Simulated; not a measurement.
# Timings for AlSiH3O4F2: HF and r²SCAN

AlSiH3O4F2 (SMILES O[Si](O)(O)[O][Al]([F])[F]) has 11 atoms, and is taken here as neutral and with spin multiplicity 1. A run at the r²SCAN-D4/def2-SVP level (135 basis functions) finished in 2.8 s, on 2 threads of an Arm Neoverse V1.

Neighbour distances: Al–F 1.64 Å, Si–O 1.61 to 1.64 Å, Al–O 1.64 Å, O–H 0.95 Å. Single points, run with an electronic-structure code. Each one ran with 2 threads of an Arm Neoverse V1.

| Method | Basis | Energy (hartree) | HOMO–LUMO gap (eV) | Wall time | Notes |
| --- | --- | --- | --- | --- | --- |
| r²SCAN-D4 | def2-SVP (135 functions) | −1033.87826 | 6.22 | 2.8 s | no search from other starts |
| HF | STO-3G (51 functions) | −1018.02693 | – | 0.28 s |  |

No ratio is drawn from the two times, since the runs differ in settings.

The r²SCAN-D4/def2-SVP run was launched with `dft run input.yaml --threads 2 --pin off --max-ram 6090MiB --events-out events.jsonl --progress --plain --runs-dir runs`.

Each time is the wall time of a single run on a host shared with other jobs, which makes it rough. The times of the program are those of a development build of December 2026. Unless noted, its times include a search for a lower state from other starts. Results belong to these settings; their convergence is not shown here.
